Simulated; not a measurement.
# CH6BNaOSi: results and run times by method

CH6BNaOSi has 11 atoms, and is taken here as neutral and with spin multiplicity 1. A run at the r²SCAN-D4/def2-SVP level (105 basis functions) needed 2.5 s, on 2 threads of an Arm Neoverse V1. Every run below took under ten seconds.

Neighbour distances include: Na–Si 3.20 Å, Si–O 1.66 Å, Si–C 1.84 Å, Na–C 2.36 Å. Single points, run with an electronic-structure code. Each one ran with 2 threads of an Arm Neoverse V1.
- r²SCAN-D4 (def2-SVP, 105 functions; no search from other starts): 2.5 s; energy −593.22838 hartree
- HF (STO-3G, 39 functions): 0.18 s; energy −584.60689 hartree

No ratio is drawn from the two times, since the runs differ in settings.

The r²SCAN-D4/def2-SVP run was launched with `dft run input.yaml --threads 2 --pin off --max-ram 4350MiB --events-out events.jsonl --progress --plain --runs-dir runs`.

Times are wall-clock times, each measured once on a host shared with other jobs, which makes it rough. The program was a development build of December 2026, and later builds may differ in speed. Unless noted, its times include a search for a lower state from other starts. Results belong to these settings; their convergence is not shown here.
